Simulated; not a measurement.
# C3H3ClN2O at 3 levels of theory: results, times and hardware

C3H3ClN2O (SMILES On1cnc(Cl)c1) has 10 atoms, and is taken here as neutral and with spin multiplicity 1. A run at the CCSD(T)/def2-SVP level (117 basis functions) finished in 24 s, on 2 threads of an Arm Neoverse V2. Every run below took under a minute.

Neighbour distances include: C–Cl 1.71 Å, N–O 1.35 Å, C–N 1.31 to 1.37 Å, C–C 1.38 Å. Single points, computed with an electronic-structure code. Each run used 2 threads of an Arm Neoverse V2.
- MP2 (def2-TZVPP, 270 functions; 11 frozen orbitals): 10 s; energy −759.94726 hartree, correlation energy −1.29553 hartree
- CCSD(T) (def2-SVP, 117 functions; 11 frozen orbitals): 24 s; energy −759.24692 hartree, correlation energy −1.10216 hartree

No cost ratio is given, since the runs differ in settings.

Another geometry was used too. Neighbour distances include: C–Cl 1.70 Å, N–O 1.37 Å, C–N 1.30 to 1.37 Å, C–C 1.37 Å. Single point, computed with an electronic-structure code. Settings: def2-SVP (117 functions); no search from other starts. r²SCAN-D4 took 3.3 s on 2 threads of an Arm Neoverse V2. Result: energy −760.41928 hartree, HOMO–LUMO gap 5.29 eV.

The CCSD(T)/def2-SVP run was launched with `dft run input.yaml --threads 2 --pin off --max-ram 5220MiB --events-out events.jsonl --progress --plain --runs-dir runs`.

Times are wall-clock times, each measured once on a host shared with other jobs, which makes it rough. The program was a development build of December 2026, and later builds may differ in speed. Unless noted, its times include a search for a lower state from other starts. The results hold for the settings shown, and need not be converged.
